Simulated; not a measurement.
# How long does CCSD(T) take for MgSi2H5?

MgSi2H5 (SMILES [SiH2+][Mg][SiH3]) has 8 atoms, and is taken here with a charge of +1 and with spin multiplicity 1. A run at the CCSD(T)/def2-TZVP level (136 basis functions) took 37 s, on 1 thread of an Intel Xeon at 2.5 GHz (Skylake/Cascade Lake). Every run below took under a minute.

Neighbour distances: Mg–Si 2.56 to 2.79 Å, Si–H 1.49 to 1.50 Å. Single points, computed with an electronic-structure code. Hardware for each run: 1 thread of an Intel Xeon at 2.5 GHz (Skylake/Cascade Lake).
- PBE0 (def2-TZVPD, 166 functions; also forces): 8.7 s; energy −781.40760 hartree, HOMO–LUMO gap 2.20 eV
- CCSD(T) (def2-TZVP, 136 functions; 11 frozen orbitals): 37 s; energy −780.58997 hartree, correlation energy −0.47220 hartree

No ratio is drawn from the two times, since the runs differ in settings.

Another geometry was used too. Neighbour distances: Mg–Si 2.50 to 3.06 Å, Si–H 1.48 to 1.49 Å. Single point, run with an electronic-structure code. Settings: def2-SVP (79 functions); no search from other starts. r²SCAN-D4 took 4.2 s on 1 thread of an Intel Xeon at 2.5 GHz (Skylake/Cascade Lake). Result: energy −781.39735 hartree.

The CCSD(T)/def2-TZVP run was launched with `dft run input.yaml --threads 1 --pin off --max-ram 2610MiB --events-out events.jsonl --progress --plain --runs-dir runs`.

Times are wall-clock times, each measured once on a shared host, where other jobs can slow it. The times of the program are those of a development build of December 2026. Unless noted, its times include a search for a lower state from other starts. Results belong to these settings; their convergence is not shown here.
